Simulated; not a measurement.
# How long does MP2 take for AlBSiO?

AlBSiO (SMILES [Al][B]1[O+]=[Si]1) has 4 atoms, and is taken here with a charge of +1 and with spin multiplicity 2. A run at the MP2/def2-TZVPP level (146 basis functions) needed 17 s, on 1 thread of an Intel Xeon Platinum 8259CL (Cascade Lake). Every run below took under a minute.

Neighbour distances: Si–O 1.77 Å, B–Si 2.15 Å, Al–B 2.41 Å, B–O 1.31 Å. Single points, computed with an electronic-structure code. Settings: unrestricted. Hardware for each run: 1 thread of an Intel Xeon Platinum 8259CL (Cascade Lake).
- PBE0 (def2-TZVPD, 163 functions; also forces): 15 s; energy −631.38929 hartree
- MP2 (def2-TZVPP, 146 functions; 12 frozen orbitals): 17 s; energy −630.60450 hartree, correlation energy −0.41928 hartree
- CCSD(T) (def2-SVP, 64 functions; 12 frozen orbitals): 7.2 s; energy −630.26903 hartree, correlation energy −0.39570 hartree

No ratio to PBE0/def2-TZVPD is drawn for MP2/def2-TZVPP or CCSD(T)/def2-SVP, since the runs differ in settings. ⟨S²⟩ of the unrestricted determinant reaches 0.95, against 0.75 for a pure spin state.

The MP2/def2-TZVPP run was launched with `dft run input.yaml --threads 1 --pin off --max-ram 2610MiB --events-out events.jsonl --progress --plain --runs-dir runs`.

Each time is the wall time of a single run on a shared host, where other jobs can slow it. The program was a development build of December 2026, and later builds may differ in speed. Unless noted, its times include a search for a lower state from other starts. Results belong to these settings; their convergence is not shown here.
